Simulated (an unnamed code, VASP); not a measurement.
The cost of calculations on Zr2Os2

The system is a slab of composition Zr2Os2. A run at the r²SCAN level (4 atoms, 5×5×3 k mesh) took 2.9 min in VASP, with 1 MPI rank on an Intel Xeon.

Cell: 4 atoms, edges of 3.282, 4.642 and 18.321 Å, angles of 90°. Single point with forces and stress, computed with the unnamed code. Settings: all-electron LAPW; an 11×8×1 k mesh; no spin polarisation; PBE. Result: no gap.

Another structure of this composition: 4 atoms, edges of 3.263, 3.263 and 9.526 Å, angles of 90°. Single point with forces and stress, computed with VASP 6.6.1. Settings: plane waves to 580 eV with PAW (Os, Zr_sv); a 5×5×3 k mesh; no spin polarisation. r²SCAN took 2.9 min with 1 MPI rank on an Intel Xeon. Result: no gap, largest force 3.064 eV/Å.

The forces show that the atoms are well away from equilibrium. The time of r²SCAN includes a first step with PBE, which took 56 s.

Each step of the r²SCAN run was launched with:
    mpirun -np 1 vasp_std > vasp.out

Each time is the wall time of a single run on a host shared with other jobs, which makes it rough. Results belong to these settings; their convergence is not shown here.
